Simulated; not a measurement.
# What LDA and CCSD(T) cost for CH3BF2S

CH3BF2S (SMILES FBSCF) has 8 atoms, and is taken here as neutral and with spin multiplicity 1. A run at the CCSD(T)/def2-TZVPP level (208 basis functions) took 2.3 min, on 2 threads of an Arm Neoverse V1. Every run below took under five minutes.

Neighbour distances include: C–S 1.81 Å, B–S 1.79 Å, C–F 1.37 Å, B–F 1.32 Å. Single points, computed with an electronic-structure code. Hardware for each run: 2 threads of an Arm Neoverse V1.

| Method | Basis | Energy (hartree) | Correlation energy (hartree) | HOMO–LUMO gap (eV) | Dipole (D) | Wall time | Notes |
| --- | --- | --- | --- | --- | --- | --- | --- |
| LDA | def2-TZVPP (208 functions) | −659.54523 | – | 5.20 | – | 1.4 s |  |
| revPBE-D4 | def2-TZVPP (208 functions) | −662.68967 | – | 5.37 | – | 2.6 s |  |
| B97M-V | def2-TZVPP (208 functions) | −662.67098 | – | 6.00 | – | 13 s |  |
| r²SCAN-D4 | def2-TZVPP (208 functions) | −662.68519 | – | 5.92 | 1.47 | 6.5 s | also forces |
| CAM-B3LYP-D4 | def2-TZVPP (208 functions) | −662.76641 | – | 9.92 | – | 5.5 s |  |
| HSE06-D4 | def2-TZVPP (208 functions) | −662.40565 | – | 6.72 | – | 3.9 s |  |
| PBE0-D4 | def2-TZVPP (208 functions) | −662.42527 | – | 7.50 | – | 3.8 s |  |
| PBE-QIDH | def2-TZVPP (208 functions) | −662.30155 | – | – | – | 7.5 s | 9 frozen orbitals |
| MP2 | def2-QZVPP (388 functions) | −661.94497 | −1.01878 | – | – | 23 s | 9 frozen orbitals |
| RPA@PBE | def2-TZVPP (208 functions) | −662.32703 | −1.48640 | – | – | 6.0 s | 9 frozen orbitals |
| CCSD(T) | def2-TZVPP (208 functions) | −661.90741 | −1.00412 | – | – | 2.3 min | 9 frozen orbitals |

On like hardware and at like settings, PBE-QIDH/def2-TZVPP took about 5.2 times as long as LDA/def2-TZVPP, RPA@PBE/def2-TZVPP about 4.1 times and CCSD(T)/def2-TZVPP about 93 times. No ratio to LDA/def2-TZVPP is drawn for r²SCAN-D4/def2-TZVPP or MP2/def2-QZVPP, since the runs differ in settings.

The CCSD(T)/def2-TZVPP run was launched with `dft run in.yaml --threads 2 --pin off --events-out ev --progress --plain --max-ram 4352MiB`.

Each time is the wall time of a single run on a shared host, where other jobs can slow it. The times of the program are those of a development build of December 2026. Unless noted, its times include a search for a lower state from other starts. The results hold for the settings shown, and need not be converged.
